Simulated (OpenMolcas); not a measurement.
# LiNH2: results and run times by method

LiNH2 (SMILES [Li][NH2]) has 4 atoms, and is taken here as neutral and with spin multiplicity 3, which need not be its ground state. A run at the CCSD(T)/STO-3G level (12 basis functions) finished in 2.5 s in OpenMolcas, on 1 thread of an Arm Neoverse V1. Every run below took under ten seconds.

Neighbour distances: Li–N 1.69 Å, N–H 1.01 to 1.02 Å. Single points, run with OpenMolcas 26.06. Settings: STO-3G (12 functions). Each run used 1 thread of an Arm Neoverse V1.

| Method | Energy (hartree) | Dipole (D) | Wall time | Notes |
| --- | --- | --- | --- | --- |
| PBE | −62.42941 | 6.17 | 5.4 s | unrestricted |
| SVWN5 | −61.90021 | 6.23 | 4.8 s | unrestricted |
| r²SCAN | −62.49834 | 6.27 | 6.9 s | unrestricted |
| HF | −62.18513 | 6.47 | 1.8 s | unrestricted |
| B3LYP | −62.53477 | 6.22 | 5.7 s | unrestricted |
| M06-2X | −62.51767 | 6.10 | 6.9 s | unrestricted |
| PBE0 | −62.45312 | 6.27 | 4.8 s | unrestricted |
| CCSD(T) | −62.24088 | – | 2.5 s | 1 frozen orbital; restricted open-shell |

With matching settings and hardware, r²SCAN took about 1.3 times as long as PBE, and PBE0 about 0.89 times. A ratio under one can come from fewer iterations or a quieter host. No ratio to PBE is drawn for CCSD(T), since the runs differ in settings.

The CCSD(T) run was launched with `pymolcas job.input > job.log`.

Each time is the wall time of a single run on a shared host, where other jobs can slow it. Results belong to these settings; their convergence is not shown here.
